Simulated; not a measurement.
What PBE and r²SCAN cost for Nb2MoOs

The system is a crystal of composition Nb2MoOs. A relaxation of cell and atoms at the r²SCAN level (4 atoms, 12×12×12 k mesh) took 1.9 min, on 1 thread of an Arm Neoverse V1. Every run below took under five minutes.

Starting cell: 4 atoms, space group Fm-3m, edges of 4.535 Å, angles of 60°, 16.49 Å³ per atom. Relaxations of cell and atoms, run with an electronic-structure code. Settings: a 12×12×12 k mesh; no spin polarisation.

Method  Basis        Relaxed volume (Å³/atom)  Gap (eV)  Wall time  Hardware
PBE     PAW, 420 eV  16.43                     none      22 s       1 thread, Intel Xeon Platinum 8488C (Sapphire Rapids)
r²SCAN  PAW, 500 eV  16.27                     none      1.9 min    1 thread, Arm Neoverse V1

No cost ratio is given, since the runs differ in hardware and settings.

The r²SCAN run was launched with:
    dft run input.yaml --threads 1 --pin off --max-ram 2560MiB --backend cpu --events-out ev --progress --plain --runs-dir out

Each time is the wall time of a single run on a host shared with other jobs, which makes it rough. The program was a development build of December 2026, and later builds may differ in speed. The results hold for the settings shown, and need not be converged.
